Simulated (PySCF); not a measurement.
# C8H7F3O at 2 levels of theory: results, times and hardware

C8H7F3O (SMILES O=C1C=CC(C(F)=C(F)F)CC1) has 19 atoms, and is taken here as neutral and with spin multiplicity 1. An NMR calculation at the PBE0/pcSseg-1 level (239 basis functions) needed 46 s in PySCF, on 2 threads of an Intel Xeon Platinum 8488C (Sapphire Rapids). Every run below took under five minutes.

Neighbour distances: C–F 1.31 to 1.34 Å, C–O 1.21 Å, C–C 1.33 to 1.53 Å, C–H 1.09 to 1.11 Å. NMR calculations, computed with PySCF 2.14.0 (with in-house routines). Settings: density fitting. Each one ran with 2 threads of an Intel Xeon Platinum 8488C (Sapphire Rapids).

| Method | Basis | Mean C shielding (ppm) | Mean H shielding (ppm) | HOMO–LUMO gap (eV) | Wall time | Notes |
| --- | --- | --- | --- | --- | --- | --- |
| B97-2 | pcSseg-2 (530 functions) | 69.6 | 27.69 | 5.19 | 2.5 min |  |
| PBE0 | pcSseg-1 (239 functions) | 72.2 | 27.68 | 5.56 | 46 s | also field gradients and fields on a grid |

No cost ratio is given, since the runs differ in settings.

Each time is the wall time of a single run on a shared host, where other jobs can slow it. The results hold for the settings shown, and need not be converged.
